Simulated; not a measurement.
# The cost of calculations on C3H2N

C3H2N (SMILES [N-]=c1cc1) has 6 atoms, and is taken here with a charge of −1 and with spin multiplicity 1. A run at the r²SCAN-D4/def2-SVPD level (96 basis functions) took 3.9 s, on 1 thread of an Intel Xeon at 2.5 GHz (Skylake/Cascade Lake). Every run below took under ten seconds.

Neighbour distances: C–N 1.20 Å, C–C 1.36 to 1.50 Å, C–H 1.11 Å. Single points, run with an electronic-structure code. Each run used 1 thread of an Intel Xeon at 2.5 GHz (Skylake/Cascade Lake).
- r²SCAN-D4 (def2-SVPD, 96 functions; no search from other starts): 3.9 s; energy −169.90624 hartree
- HF (STO-3G, 22 functions): 0.42 s; energy −166.72619 hartree

No ratio is drawn from the two times, since the runs differ in settings.

The r²SCAN-D4/def2-SVPD run was launched with `dft run input.yaml --threads 1 --pin off --max-ram 2610MiB --events-out events.jsonl --progress --plain --runs-dir runs`.

Each time is the wall time of a single run on a shared host, where other jobs can slow it. The times of the program are those of a development build of December 2026. Unless noted, its times include a search for a lower state from other starts. The results hold for the settings shown, and need not be converged.
